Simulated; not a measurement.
What PBE and CCSD(T) cost for NaSi

NaSi has 2 atoms, and is taken here with a charge of +1 and with spin multiplicity 5, which need not be its ground state. A run at the CCSD(T)/def2-QZVPP level (128 basis functions) finished in 2.5 s, on 4 threads of an Arm Neoverse V2. Every run below took under a minute.

Neighbour distances: Na–Si 2.70 Å. Single points, run with an electronic-structure code. Settings: def2-QZVPP (128 functions); unrestricted.

Method   Energy (hartree)  Correlation energy (hartree)  Wall time  Hardware                    Notes
BLYP     −451.31193        –                             3.0 s      1 thread, Arm Neoverse V2
PBE      −451.05573        –                             2.8 s      1 thread, Arm Neoverse V2
B97M-V   −451.19712        –                             12 s       1 thread, Arm Neoverse V2
r²SCAN   −451.28554        –                             6.5 s      1 thread, Arm Neoverse V2
HF       −450.43990        –                             1.6 s      1 thread, Arm Neoverse V2
B3LYP    −451.34120        –                             4.0 s      1 thread, Arm Neoverse V2
PBE0     −451.10323        –                             3.0 s      1 thread, Arm Neoverse V2
ωB97M-V  −451.27273        –                             13 s       1 thread, Arm Neoverse V2
B2PLYP   −451.08050        –                             4.4 s      1 thread, Arm Neoverse V2   10 frozen orbitals
CCSD(T)  −450.47146        −0.03155                      2.5 s      4 threads, Arm Neoverse V2  10 frozen orbitals

No ratio to PBE is drawn for the higher levels, because of different hardware or searches for a lower state.

The CCSD(T) run was launched with:
    dft run in.yaml --threads 4 --pin off --events-out ev --progress --plain --max-ram 9574MiB

Each time is the wall time of a single run on a host shared with other jobs, which makes it rough. The times of the program are those of a development build of December 2026. Unless noted, its times include a search for a lower state from other starts. The results hold for the settings shown, and need not be converged.
